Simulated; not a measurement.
# Timings for Ca2TiTe4: PBEsol and r²SCAN

The system is a crystal of composition Ca2TiTe4. A relaxation of cell and atoms at the r²SCAN+rVV10 level (7 atoms, 4×4×6 k mesh) finished in 76 s, on 4 threads of an Intel Xeon Platinum 8375C (Ice Lake).

Starting cell: 7 atoms, space group P4/mmm, edges of 7.480, 7.480 and 3.925 Å, angles of 90°, 31.37 Å³ per atom. Relaxation of cell and atoms, run with an electronic-structure code. Settings: plane waves to 500 eV with PAW; a 4×4×6 k mesh; no spin polarisation. r²SCAN+rVV10 took 76 s on 4 threads of an Intel Xeon Platinum 8375C (Ice Lake). Result: relaxed volume 32.49 Å³/atom, no gap.

Starting cell: 7 atoms, space group P1, edges of 7.704, 7.486 and 3.895 Å, angles of 89.8°, 90.3° and 91.2°, 32.08 Å³ per atom. Relaxation of cell and atoms, run with an electronic-structure code. Settings: plane waves to 420 eV with PAW; a 2×2×4 k mesh; no spin polarisation. PBEsol took 58 s on 4 threads of an Intel Xeon Platinum 8375C (Ice Lake). Result: relaxed volume 32.61 Å³/atom, gap 0.04 eV.

The r²SCAN+rVV10 run was launched with `dft run input.yaml --threads 4 --pin off --max-ram 4608MiB --backend cpu --events-out ev --progress --plain --runs-dir out`.

Each time is the wall time of a single run on a host shared with other jobs, which makes it rough. The times of the program are those of a development build of December 2026. Gaps are read on the k mesh, which can miss the band edges. Results belong to these settings; their convergence is not shown here.
